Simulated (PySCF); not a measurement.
[The picture that belongs here is missing.]

Figure 1: C2H4O, SMILES `CC=O`. Three fields in the plane of C1, C2, O3, H5 and H7. (a): blue positive, red negative. (c): solid red lines positive, dashed blue lines negative.

PySCF calculation, B3LYP/def2-SVP, gas phase; geometry: GFN2-xTB.

**The panels show, in some order, the negative Laplacian of the density, −∇²ρ, localised orbital locator (LOL) and deformation density. Which is which?**

(a) is the deformation density: it is positive in the bonds and lone pairs and negative behind and around the atoms. (b) is the localised orbital locator (LOL): it runs from 0 to 1, peaks in bonds and lone pairs and fades smoothly outside. (c) is the negative Laplacian of the density, −∇²ρ: shells alternate in sign around each nucleus and valence concentrations outline bonds and lone pairs.
